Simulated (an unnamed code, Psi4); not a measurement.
# What CAM-B3LYP cost for AlBH4O

AlBH4O (SMILES B[O][AlH2]) has 7 atoms, and is taken here as neutral and with spin multiplicity 3, which need not be its ground state. A run at the CAM-B3LYP/6-311+G** level (98 basis functions) took 33 s in Psi4, on 1 thread of an Intel Xeon 6975P-C (Granite Rapids).

Neighbour distances: Al–O 1.66 Å, B–O 1.34 Å, Al–H 1.53 Å, B–H 1.18 Å. Single points, run with Psi4 1.11. Settings: 6-311+G** (98 functions); unrestricted. Hardware for each run: 1 thread of an Intel Xeon 6975P-C (Granite Rapids).
- CAM-B3LYP: 33 s; energy −344.78290 hartree, dipole 1.07 D
- M06-2X: 53 s; energy −344.74902 hartree, dipole 0.06 D
- ωB97X (also forces): 35 s; energy −344.77707 hartree, dipole 1.52 D

No ratio to CAM-B3LYP is drawn for M06-2X or ωB97X, since the runs differ in settings.

Neighbour distances: Al–O 1.66 Å, B–O 1.34 Å, Al–H 1.53 Å, B–H 1.18 Å. Single point, computed with the unnamed code. Settings: def2-SVP (66 functions); unrestricted; no search from other starts. r²SCAN-D4 result: energy −344.53928 hartree.

The CAM-B3LYP/6-311+G** run was launched with `python albh4o.py`.

Each time is the wall time of a single run on a shared host, where other jobs can slow it. Results belong to these settings; their convergence is not shown here.
